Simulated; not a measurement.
# TiSe2 at 10 levels of theory: results, times and hardware

TiSe2 has 3 atoms, and is taken here with a charge of +1 and with spin multiplicity 4, which need not be its ground state. A run at the CCSD(T)/def2-SVP level (95 basis functions) took 11 s, on 4 threads of an Arm Neoverse V1, building on an earlier run.

Neighbour distances: Se–Se 2.27 Å, Ti–Se 2.50 Å. Single points, computed with an electronic-structure code. Settings: unrestricted; no search from other starts; started from an earlier run. Each one ran with 4 threads of an Arm Neoverse V1.

| Method | Basis | Energy (hartree) | Correlation energy (hartree) | Wall time | Notes |
| --- | --- | --- | --- | --- | --- |
| BLYP-D4 | def2-TZVP (141 functions) | −5652.44996 | – | 6.5 s |  |
| PBE-D4 | def2-TZVP (141 functions) | −5651.39962 | – | 7.0 s |  |
| B97M-V | def2-TZVP (141 functions) | −5651.24307 | – | 34 s |  |
| r²SCAN-D4 | def2-TZVP (141 functions) | −5652.28444 | – | 19 s |  |
| HF | def2-TZVP (141 functions) | −5647.95327 | – | 12 s |  |
| HSE06-D4 | def2-TZVP (141 functions) | −5651.57101 | – | 8.5 s |  |
| PBE0-D4 | def2-TZVP (141 functions) | −5651.57243 | – | 9.5 s |  |
| MP2 | def2-TZVP (141 functions) | −5648.70953 | −0.75627 | 13 s | 23 frozen orbitals |
| RPA@PBE | def2-TZVP (141 functions) | −5649.07162 | −1.21867 | 4.8 s | 23 frozen orbitals |
| CCSD(T) | def2-SVP (95 functions) | −5647.90815 | −0.66077 | 11 s | 23 frozen orbitals |

No ratio to PBE-D4/def2-TZVP is drawn for the higher levels, because of different settings or a start from an earlier run.

The CCSD(T)/def2-SVP run was launched with `dft run in.yaml --threads 4 --pin off --events-out ev --progress --plain --max-ram 3916MiB`.

Times are wall-clock times, each measured once on a shared host, where other jobs can slow it. The times of the program are those of a development build of December 2026. The results hold for the settings shown, and need not be converged.
